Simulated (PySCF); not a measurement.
B₃H₆N₃, SMILES `B1NBNBN1`.

Method: B3LYP/def2-SVP; geometry: GFN2-xTB; program: PySCF.

Input

```python
import numpy as np
from pyscf import gto, scf, dft
from pyscf.scf import atom_ks, atom_hf
from scipy.linalg import block_diag

def solve(mol, dm0=None, hcore=None):
    mf = (dft.UKS if mol.spin else dft.RKS)(mol, xc='b3lyp')
    mf.grids.level = 3
    mf = mf.density_fit(auxbasis='def2-universal-jkfit')
    mf.conv_tol, mf.max_cycle = 1e-8, 80
    if hcore is not None:
        mf.get_hcore = lambda *args: hcore
    mf.kernel(dm0)
    if not mf.converged:
        mf = mf.newton().run(mf.mo_coeff, mf.mo_occ, max_cycle=30)
    assert mf.converged, 'SCF not converged'
    return mf

mol = gto.M(atom='''
B      1.38608    -0.38486     0.00000
N      0.34877    -1.35014     0.00000
B     -1.02635    -1.00794     0.00000
N     -1.34364     0.37303     0.00000
B     -0.35974     1.39281     0.00000
N      0.99488     0.97711     0.00000
H      2.51848    -0.69931     0.00000
H      0.60100    -2.32646     0.00000
H     -1.86485    -1.83142     0.00000
H     -2.31527     0.64275     0.00000
H     -0.65362     2.53072     0.00000
H      1.71427     1.68371     0.00000
''', basis='def2-svp', charge=0, spin=0, verbose=4)
mf = solve(mol)
mf.analyze()
# spherically averaged free atoms, for the promolecule
atm = atom_ks.get_atm_nrks(mol, xc='b3lyp')
pro = block_diag(*[(atm[a[0]][2] * atm[a[0]][3]) @ atm[a[0]][2].T for a in mol._atom])
np.savez('result.npz', e=mf.e_tot, c=mf.mo_coeff, occ=mf.mo_occ, eps=mf.mo_energy, pro=pro, dip=mf.dip_moment(verbose=0), s2=mf.spin_square()[0])
```

Run with:

```sh
OMP_NUM_THREADS=1 python input.py
```

12 s on 1 thread of Intel(R) Xeon(R) Processor @ 2.30GHz, with other jobs on the host, peak memory 0.49 GiB

[The picture that belongs here is missing.]

Average local ionisation energy on the surface of electron density 0.001 a.u. (back view left, front view right).

Where are the most loosely bound electrons on this surface?

The lowest value is 9.4 eV, 1.9 Å from N4 and likewise at its equivalents. For comparison, the highest occupied orbital lies at −7.7 eV.

What volume does the surface enclose, and what is the dipole moment?

About 113 Å³; the dipole moment is 0.0 D.
